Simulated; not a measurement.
# Timings for C5H8Cl2O: HF and r²SCAN

C5H8Cl2O (SMILES CCC1OC1C(Cl)Cl) has 16 atoms, and is taken here as neutral and with spin multiplicity 1. A run at the r²SCAN-D4/def2-SVP level (160 basis functions) took 2.0 s, on 4 threads of an Arm Neoverse V2. Every run below took under ten seconds.

Neighbour distances: C–Cl 1.78 Å, C–O 1.40 Å, C–C 1.47 to 1.53 Å, C–H 1.09 Å. Single points, computed with an electronic-structure code. Each one ran with 4 threads of an Arm Neoverse V2.

| Method | Basis | Energy (hartree) | Wall time | Notes |
| --- | --- | --- | --- | --- |
| r²SCAN-D4 | def2-SVP (160 functions) | −1190.22945 | 2.0 s | no search from other starts |
| HF | STO-3G (56 functions) | −1174.66145 | 0.22 s |  |

No ratio is drawn from the two times, since the runs differ in settings.

The r²SCAN-D4/def2-SVP run was launched with `dft run input.yaml --threads 4 --pin off --max-ram 7830MiB --events-out events.jsonl --progress --plain --runs-dir runs`.

Each time is the wall time of a single run on a shared host, where other jobs can slow it. The times of the program are those of a development build of December 2026. Unless noted, its times include a search for a lower state from other starts. Results belong to these settings; their convergence is not shown here.
